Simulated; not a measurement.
# What revPBE0 and PBE0-DH cost for SiNH3Cl2

SiNH3Cl2 has 7 atoms, and is taken here with a charge of −1 and with spin multiplicity 2. A run at the PBE0-DH/pcseg-2 level (174 basis functions) took 14 s, on 2 threads of an AMD EPYC 7R13 (Zen 3).

Neighbour distances: Si–Cl 2.04 to 2.06 Å, Si–N 1.69 Å, Si–H 1.47 Å, N–H 1.01 Å. Single points, run with an electronic-structure code. Settings: unrestricted. Each run used 2 threads of an AMD EPYC 7R13 (Zen 3).
- revPBE0 (aug-cc-pVTZ, 265 functions): 2.0 min; energy −1266.42709 hartree
- PBE0-DH (pcseg-2, 174 functions; 16 frozen orbitals; no search from other starts; density fitting; also forces): 14 s; energy −1266.06391 hartree

No cost ratio is given, since the runs differ in settings.

The PBE0-DH/pcseg-2 run was launched with `dft run in.yaml --threads 2 --pin off --events-out ev --progress --plain --max-ram 22528MiB --backend cpu`.

Times are wall-clock times, each measured once on a shared host, where other jobs can slow it. The program was a development build of December 2026, and later builds may differ in speed. Unless noted, its times include a search for a lower state from other starts. The results hold for the settings shown, and need not be converged.
